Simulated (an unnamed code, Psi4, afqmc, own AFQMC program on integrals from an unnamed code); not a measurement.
# Timings for CH2N: PBE, CCSDT(Q) and more

CH2N has 4 atoms, and is taken here with a charge of +1 and with spin multiplicity 1. A run at the CCSDT(Q)/cc-pVTZ level (88 basis functions) finished in 18 s in the unnamed code, on one NVIDIA H100 GPU and 1 thread of an AMD EPYC 7R13 (Zen 3).

Neighbour distances: C–N 1.24 Å, C–H 1.10 Å. Single points, computed with the unnamed code. Each one ran with 1 thread of an Arm Neoverse V2.

| Method | Basis | Energy (hartree) | Correlation energy (hartree) | HOMO–LUMO gap (eV) | Wall time | Notes |
| --- | --- | --- | --- | --- | --- | --- |
| BLYP | def2-TZVPP (90 functions) | −93.61114 | – | 3.09 | 2.0 s |  |
| PBE | def2-TZVPP (90 functions) | −93.51336 | – | 3.08 | 2.0 s |  |
| r²SCAN | def2-TZVPP (90 functions) | −93.56898 | – | 3.67 | 3.9 s |  |
| HF | def2-TZVPP (90 functions) | −93.09030 | – | 14.99 | 1.1 s |  |
| B3LYP | def2-TZVPP (90 functions) | −93.62990 | – | 5.37 | 2.1 s |  |
| HSE06 | def2-TZVPP (90 functions) | −93.50516 | – | 5.11 | 2.5 s |  |
| PBE0 | def2-TZVPP (90 functions) | −93.50995 | – | 5.93 | 2.1 s |  |
| PBE-QIDH | def2-TZVPP (90 functions) | −93.48795 | – | – | 3.6 s | 2 frozen orbitals |
| MP2 | def2-TZVPP (90 functions) | −93.39236 | −0.30205 | – | 1.2 s | 2 frozen orbitals |
| RPA@PBE | def2-TZVPP (90 functions) | −93.60314 | −0.54797 | – | 3.9 s | 2 frozen orbitals |
| CCSD(T) | def2-TZVPP (90 functions) | −93.43989 | −0.34959 | – | 3.9 s | 2 frozen orbitals |
| CCSDT | STO-3G (12 functions) | −92.05232 | −0.14836 | – | 0.20 s | 2 frozen orbitals |
| CCSDT(Q) | STO-3G (12 functions) | −92.05289 | −0.14893 | – | 0.30 s | 2 frozen orbitals |
| CCSDTQ | STO-3G (12 functions) | −92.05296 | −0.14899 | – | 1.9 s | 2 frozen orbitals |
| full CI | STO-3G (12 functions) | −92.05302 | – | – | 0.34 s | 2 frozen orbitals |

At the same numerical settings on the same kind of machine, PBE-QIDH/def2-TZVPP took about 1.8 times as long as PBE/def2-TZVPP, MP2/def2-TZVPP about 0.61 times and RPA@PBE/def2-TZVPP about 1.9 times. A ratio under one can come from fewer iterations or a quieter host. No ratio to PBE/def2-TZVPP is drawn for some of the others, since the runs differ in settings. MP2/def2-TZVPP gives 86 % of the correlation energy of CCSD(T)/def2-TZVPP.

Neighbour distances: C–N 1.24 Å, C–H 1.10 Å. Single point, run with afqmc (an in-house AFQMC program). Settings: cc-pVTZ (88 functions); unrestricted; 10 correlated electrons; integrals made beforehand. AFQMC/CISD (phaseless, with the CISD trial state; statistical error 0.18 millihartree) on one NVIDIA H100 GPU and 2 threads of an AMD EPYC 7R13 (Zen 3). Result: energy −93.43977 hartree.

The geometry is the same as just above. Single points, computed with the unnamed code.

| Method | Basis | Energy (hartree) | Correlation energy (hartree) | Wall time | Hardware | Notes |
| --- | --- | --- | --- | --- | --- | --- |
| PBE | cc-pVDZ (38 functions) | −93.48478 | – | 0.63 s | 1 thread, Arm Neoverse V2 | unrestricted |
| MRCISD+Q(10,6) | 6-31G (22 functions) | −93.21410 | – | 0.81 s | 1 thread, Arm Neoverse V2 | frozen core |
| CCSD(T) | def2-TZVPP (90 functions) | −93.43989 | −0.34959 | 4.3 s | 1 × NVIDIA H100 + 1 thread, AMD EPYC 7R13 (Zen 3) | 2 frozen orbitals |
| CCSDT(Q) | cc-pVTZ (88 functions) | −93.44067 | −0.35291 | 18 s | 1 × NVIDIA H100 + 1 thread, AMD EPYC 7R13 (Zen 3) | 2 frozen orbitals; unrestricted |

No ratio to PBE/cc-pVDZ is drawn for MRCISD+Q(10,6)/6-31G, CCSD(T)/def2-TZVPP or CCSDT(Q)/cc-pVTZ, since the runs differ in hardware or settings. ⟨S²⟩ of the unrestricted determinant reaches 0.16, against 0.00 for a pure spin state. The T1 diagnostic reaches 0.073, so coupled cluster is less dependable here than usual.

Neighbour distances: C–N 1.24 Å, C–H 1.10 Å. Single points, computed with Psi4 1.11. Settings: def2-TZVPP (90 functions). Each one ran with 1 thread of an Intel Xeon at 2.5 GHz (Skylake/Cascade Lake).

| Method | Energy (hartree) | Correlation energy (hartree) | HOMO–LUMO gap (eV) | Notes |
| --- | --- | --- | --- | --- |
| PBE | −93.51336 | – | 3.08 |  |
| M06-L | −93.61817 | – | 3.69 |  |
| HF | −93.09030 | – | 14.99 | also forces |
| ωB97M-V | −93.59408 | – | 10.94 |  |
| DSD-PBEP86 | −93.45641 | – | – | 2 frozen orbitals; density fitting for correlation |
| MP2 | −93.39236 | −0.30205 | – | 2 frozen orbitals |
| MP3 | −93.41292 | −0.32262 | – | 2 frozen orbitals |
| CCSD(T) | −93.43989 | −0.34959 | – | 2 frozen orbitals |

MP2 gives 86 % of the correlation energy of CCSD(T).

The CCSDT(Q)/cc-pVTZ run was launched with `dft run in.yaml --threads 1 --pin off --events-out ev --progress --plain --max-ram 24576MiB --backend cuda --devices 0, --max-vram 18GiB`.

Times are wall-clock times, each measured once on a host shared with other jobs, which makes it rough. Other jobs may have used the GPU too. The times of the unnamed code are those of a development build of December 2026. Unless noted, its times include a search for a lower state from other starts. Results belong to these settings; their convergence is not shown here.
